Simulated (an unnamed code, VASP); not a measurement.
What r²SCAN cost for HgGeCl6

The system is a crystal of composition HgGeCl6. A relaxation of cell and atoms at the r²SCAN+rVV10 level (8 atoms, 4×4×4 k mesh) needed 1.9 h in VASP, with 1 MPI rank on an AMD EPYC (Zen 5).

Starting cell: 8 atoms, space group R-3, edges of 6.661 Å, angles of 55.3°, 23.28 Å³ per atom. Relaxation of cell and atoms, run with VASP 6.6.1. Settings: plane waves to 550 eV with PAW (Cl, Ge_d, Hg); a 4×4×4 k mesh; no spin polarisation. r²SCAN+rVV10 took 1.9 h with 1 MPI rank on an AMD EPYC (Zen 5). Result: relaxed volume 23.06 Å³/atom, gap 1.48 eV.

The time of r²SCAN+rVV10 includes a first relaxation with PBE, which took 17 min.

Starting cell: 8 atoms, space group R-3, edges of 6.154 Å, angles of 98°, 28.17 Å³ per atom. Relaxation of cell and atoms, run with the unnamed code. Settings: plane waves to 420 eV with PAW; a 4×4×4 k mesh; no spin polarisation; PBEsol. Result: relaxed volume 29.61 Å³/atom, gap 2.26 eV.

Each step of the r²SCAN+rVV10 run was launched with:
    mpirun -np 1 vasp_std > vasp.out

Times are wall-clock times, each measured once on a shared host, where other jobs can slow it. The unnamed code was a development build of December 2026. Gaps are read on the k mesh, which can miss the band edges. The results hold for the settings shown, and need not be converged.
